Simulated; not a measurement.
The cost of calculations on GaAlGeH5F

GaAlGeH5F has 9 atoms, and is taken here as neutral and with spin multiplicity 1. A run at the r²SCAN-D4/def2-SVP level (121 basis functions) needed 2.0 s, on 2 threads of an Intel Xeon 6975P-C (Granite Rapids).

Neighbour distances include: Ga–Ge 2.91 Å, Al–Ge 2.95 Å, Ga–F 2.15 Å, Al–F 1.78 Å. Single points, computed with an electronic-structure code. Each one ran with 2 threads of an Intel Xeon 6975P-C (Granite Rapids).

Method     Basis                     Energy (hartree)  HOMO–LUMO gap (eV)  Wall time  Notes
r²SCAN-D4  def2-SVP (121 functions)  −4346.41694       3.27                2.0 s      no search from other starts
HF         STO-3G (55 functions)     −4292.47432       –                   1.8 s

No cost ratio is given, since the runs differ in settings.

The r²SCAN-D4/def2-SVP run was launched with:
    dft run input.yaml --threads 2 --pin off --max-ram 4350MiB --events-out events.jsonl --progress --plain --runs-dir runs

Each time is the wall time of a single run on a shared host, where other jobs can slow it. The times of the program are those of a development build of December 2026. Unless noted, its times include a search for a lower state from other starts. The results hold for the settings shown, and need not be converged.
